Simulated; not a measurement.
# What PBE and r²SCAN cost for BeH2

The system is a periodic cell of composition BeH2. A run at the r²SCAN level (24 atoms, 6×6×6 k mesh) finished in 51 s, on 1 thread of an AMD EPYC 9R14 (Zen 4). Every run below took under a minute.

Cell: 24 atoms, space group Ia-3, edges of 6.319 Å, angles of 109.5°, 8.09 Å³ per atom. Single points with forces and stress, run with an electronic-structure code. Settings: no spin polarisation. Hardware for each run: 1 thread of an AMD EPYC 9R14 (Zen 4).
- PBE (plane waves to 420 eV with PAW; 4×4×4 mesh): 2.6 s; gap 5.10 eV, pressure 0.0 GPa, largest force 0.003 eV/Å
- r²SCAN (plane waves to 500 eV with PAW; 6×6×6 mesh; also bands on a path, DOS, populations and fields on a grid): 51 s; gap 5.62 eV, pressure −0.9 GPa, largest force 0.029 eV/Å

No ratio is drawn from the two times, since the runs differ in settings.

The r²SCAN run was launched with `dft run input.yaml --threads 1 --pin off --max-ram 2560MiB --backend cpu --events-out ev --progress --plain --runs-dir out`.

Each time is the wall time of a single run on a shared host, where other jobs can slow it. The program was a development build of December 2026, and later builds may differ in speed. Gaps are read on the k mesh, which can miss the band edges. The results hold for the settings shown, and need not be converged.
